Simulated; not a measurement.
Timings for CaMg3Se4: PBE and r²SCAN

The system is a crystal of composition CaMg3Se4. A run at the r²SCAN level (8 atoms, 6×6×6 k mesh) took 27 s, on 2 threads of an Intel Xeon Platinum 8259CL (Cascade Lake).

Cell: 8 atoms, space group I4/mmm, edges of 6.833 Å, angles of 131.3°, 131.3° and 71.3°, 22.03 Å³ per atom. Single points with forces, stress and bands on a path, run with an electronic-structure code. Settings: a 6×6×6 k mesh; no spin polarisation. Hardware for each run: 2 threads of an Intel Xeon Platinum 8259CL (Cascade Lake).

Method  Basis        Gap (eV)  Pressure (GPa)  Largest force (eV/Å)  Wall time
PBE     PAW, 420 eV  1.53      1.0             0.006                 11 s
r²SCAN  PAW, 500 eV  2.19      0.0             0.002                 27 s

No cost ratio is given, since the runs differ in settings.

The r²SCAN run was launched with:
    dft run input.yaml --threads 2 --pin off --max-ram 3686MiB --backend cpu --events-out ev --progress --plain --runs-dir out

Each time is the wall time of a single run on a host shared with other jobs, which makes it rough. The program was a development build of December 2026, and later builds may differ in speed. Gaps are read on the k mesh, which can miss the band edges. Results belong to these settings; their convergence is not shown here.
